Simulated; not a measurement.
# C2H3GaMg: results and run times by method

C2H3GaMg (SMILES C#[C][Ga+][MgH2-]) has 7 atoms, and is taken here as neutral and with spin multiplicity 1. A run at the r²SCAN-D4/def2-SVP level (93 basis functions) took 3.3 s, on 2 threads of an Intel Xeon at 2.5 GHz (Skylake/Cascade Lake). Every run below took under ten seconds.

Neighbour distances include: Mg–Ga 2.85 Å, Ga–C 2.09 Å, C–C 1.22 Å, Mg–H 1.63 Å. Single points, computed with an electronic-structure code. Hardware for each run: 2 threads of an Intel Xeon at 2.5 GHz (Skylake/Cascade Lake).
- r²SCAN-D4 (def2-SVP, 93 functions; no search from other starts): 3.3 s; energy −2202.35595 hartree, HOMO–LUMO gap 2.89 eV
- HF (STO-3G, 40 functions): 3.9 s; energy −2174.33589 hartree

No cost ratio is given, since the runs differ in settings.

The r²SCAN-D4/def2-SVP run was launched with `dft run input.yaml --threads 2 --pin off --max-ram 4350MiB --events-out events.jsonl --progress --plain --runs-dir runs`.

Each time is the wall time of a single run on a host shared with other jobs, which makes it rough. The program was a development build of December 2026, and later builds may differ in speed. Unless noted, its times include a search for a lower state from other starts. Results belong to these settings; their convergence is not shown here.
